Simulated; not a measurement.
# The cost of calculations on NiCu2

NiCu2 has 3 atoms, and is taken here as neutral and with spin multiplicity 1. A run at the RPA@PBE/def2-TZVP level (135 basis functions) took 10 s, on 4 threads of an Arm Neoverse V1, building on an earlier run. Every run below took under a minute.

Neighbour distances: Cu–Cu 2.41 Å, Ni–Cu 2.30 Å. Single points, computed with an electronic-structure code. Settings: no search from other starts. Each run used 4 threads of an Arm Neoverse V1.

| Method | Basis | Energy (hartree) | Correlation energy (hartree) | HOMO–LUMO gap (eV) | Wall time | Notes |
| --- | --- | --- | --- | --- | --- | --- |
| PBE-D4 | def2-TZVP (135 functions) | −4788.67569 | – | 0.11 | 1.6 s | started from an earlier run |
| r²SCAN-D4 | def2-TZVP (135 functions) | −4789.32136 | – | 0.35 | 3.7 s | started from an earlier run |
| HF | 6-31G (81 functions) | −4783.64524 | – | 4.52 | 1.9 s |  |
| B3LYP-D4 | def2-TZVP (135 functions) | −4789.50687 | – | 2.00 | 2.7 s | started from an earlier run |
| PBE0-D4 | def2-TZVP (135 functions) | −4788.61578 | – | 2.49 | 3.0 s | started from an earlier run |
| ωB97M-V | def2-TZVP (135 functions) | −4789.07121 | – | 6.25 | 12 s | started from an earlier run |
| MP2 | def2-TZVP (135 functions) | −4786.22830 | −1.70915 | – | 13 s | 23 frozen orbitals; started from an earlier run |
| RPA@PBE | def2-TZVP (135 functions) | −4786.37826 | −2.01225 | – | 10 s | 23 frozen orbitals; started from an earlier run |

No ratio to PBE-D4/def2-TZVP is drawn for the higher levels, because of a start from an earlier run.

The RPA@PBE/def2-TZVP run was launched with `dft run in.yaml --threads 4 --pin off --events-out ev --progress --plain --max-ram 3916MiB`.

Each time is the wall time of a single run on a host shared with other jobs, which makes it rough. The program was a development build of December 2026, and later builds may differ in speed. The results hold for the settings shown, and need not be converged.
